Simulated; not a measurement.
# How long does HSE06 take for MgCd15Si16P32?

The system is a supercell of composition MgCd15Si16P32 with a charge of −1 per cell. A run at the HSE06 level (64 atoms, 1×1×1 shifted k mesh) took 63 s, on one NVIDIA GB300 GPU and 8 threads of an Arm Neoverse V2. Every run below took under five minutes.

Cell: 64 atoms, edges of 11.289, 11.289 and 10.501 Å, angles of 90°, 20.91 Å³ per atom. Single point with forces, populations and analysis of states, computed with an electronic-structure code. Settings: plane waves to 420 eV with PAW; a 1×1×1 shifted k mesh; spin-polarised; symmetry off. HSE06 took 63 s on one NVIDIA GB300 GPU and 8 threads of an Arm Neoverse V2. Result: largest force 0.247 eV/Å.

At one k point in this cell, the results of HSE06 may be off.

Starting cell: 64 atoms, edges of 11.289, 11.289 and 10.501 Å, angles of 90°, 20.91 Å³ per atom. Its atoms' positions may differ from those above. Relaxation of the atoms, computed with an electronic-structure code. Further output: populations. Settings: plane waves to 420 eV with PAW; a 1×1×1 shifted k mesh; spin-polarised; symmetry off. PBEsol took 8.3 s on one NVIDIA GB300 GPU and 8 threads of an Arm Neoverse V2. Result: gap 0.06 eV, net moment 0.89 μB.

The HSE06 run was launched with `dft run in.yaml --threads 8 --pin off --max-ram 118750MiB --runs-dir r --events-out ev --progress --plain --backend cuda --devices 0,`.

Times are wall-clock times, each measured once on a shared host, where other jobs can slow it. Other jobs may have used the GPU too. The program was a development build of December 2026, and later builds may differ in speed. With spin, its times can include a search for a lower state. Gaps lie between the cell's highest filled and lowest empty level on the k mesh. The results hold for the settings shown, and need not be converged.
